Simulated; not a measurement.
What PBE and CCSD(T) cost for C4H9Br

C4H9Br has 14 atoms, and is taken here with a charge of +1 and with spin multiplicity 2. A run at the CCSD(T)/def2-TZVPP level (298 basis functions) needed 30 s, on one NVIDIA H100 GPU and 2 threads of an AMD EPYC 7R13 (Zen 3). Every run below took under a minute.

Neighbour distances: C–Br 1.97 Å, C–C 1.51 to 1.52 Å, C–H 1.09 to 1.10 Å. Single points, computed with an electronic-structure code. Settings: unrestricted. Each run used one NVIDIA H100 GPU and 2 threads of an AMD EPYC 7R13 (Zen 3).

Method     Basis                       Energy (hartree)  Correlation energy (hartree)  Wall time  Notes
PBE-D4     def2-TZVPP (298 functions)  −2731.10430       –                             11 s
r²SCAN-D4  def2-TZVPP (298 functions)  −2731.59098       –                             21 s
B3LYP-D4   def2-TZVPP (298 functions)  −2731.75402       –                             7.5 s
PBE0-D4    def2-TZVPP (298 functions)  −2731.21581       –                             6.0 s
ωB97M-V    def2-TZVPP (298 functions)  −2731.45968       –                             12 s
B2PLYP     def2-TZVPP (298 functions)  −2731.16099       –                             9.5 s      13 frozen orbitals
MP2        def2-QZVPP (587 functions)  −2730.22023       −1.30100                      42 s       13 frozen orbitals
CCSD(T)    def2-TZVPP (298 functions)  −2729.89906       −1.03701                      30 s       13 frozen orbitals

No ratio to PBE-D4/def2-TZVPP is drawn for the higher levels, because of different settings or searches for a lower state.

The CCSD(T)/def2-TZVPP run was launched with:
    dft run in.yaml --threads 2 --pin off --events-out ev --progress --plain --max-ram 22528MiB --backend cuda --devices 0, --max-vram 18GiB

Times are wall-clock times, each measured once on a host shared with other jobs, which makes it rough. Other jobs may have used the GPU too. The program was a development build of December 2026, and later builds may differ in speed. Unless noted, its times include a search for a lower state from other starts. The results hold for the settings shown, and need not be converged.
